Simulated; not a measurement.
How long does dielectric-dependent PBE hybrid take for UCdO4?

The system is a crystal of composition UCdO4. A run at the dielectric-dependent PBE hybrid level (6 atoms, 4×4×4 k mesh) finished in 24 s, on 8 threads of an Arm Neoverse V2. Every run below took under a minute.

Starting cell: 6 atoms, space group R-3m, edges of 6.504 Å, angles of 34.8°, 13.32 Å³ per atom. Relaxations at fixed volume, run with an electronic-structure code. Settings: a 6×6×6 k mesh; no spin polarisation. Each run used 8 threads of an Arm Neoverse V1.

Method        Basis        Gap (eV)  Wall time
BLYP-D3(BJ)   PAW, 420 eV  1.87      4.3 s
RPBE          PAW, 420 eV  1.92      5.5 s
r²SCAN+rVV10  PAW, 500 eV  2.21      21 s

No ratio to BLYP-D3(BJ) is drawn for r²SCAN+rVV10, since the runs differ in settings.

Another cell: 6 atoms, space group R-3m, edges of 6.506 Å, angles of 34.8°, 13.32 Å³ per atom. Single points with forces, stress, populations and fields on a grid, computed with an electronic-structure code. Settings: plane waves to 420 eV with PAW; a 4×4×4 k mesh; no spin polarisation. Hardware for each run: 8 threads of an Arm Neoverse V2.

Method                           Gap (eV)  Pressure (GPa)  Largest force (eV/Å)  Wall time  Notes
PBE                              1.87      −3.9            0.014                 0.70 s
dielectric-dependent PBE hybrid  3.05      −8.4            0.568                 24 s       also DOS

No cost ratio is given, since the runs differ in settings. From PBE to dielectric-dependent PBE hybrid the gap goes from 1.87 to 3.05 eV.

The dielectric-dependent PBE hybrid run was launched with:
    dft run input.yaml --threads 8 --pin off --max-ram 12288MiB --backend cpu --events-out ev --progress --plain --runs-dir out

Each time is the wall time of a single run on a shared host, where other jobs can slow it. The times of the program are those of a development build of December 2026. Gaps are read on the k mesh, which can miss the band edges. The results hold for the settings shown, and need not be converged.
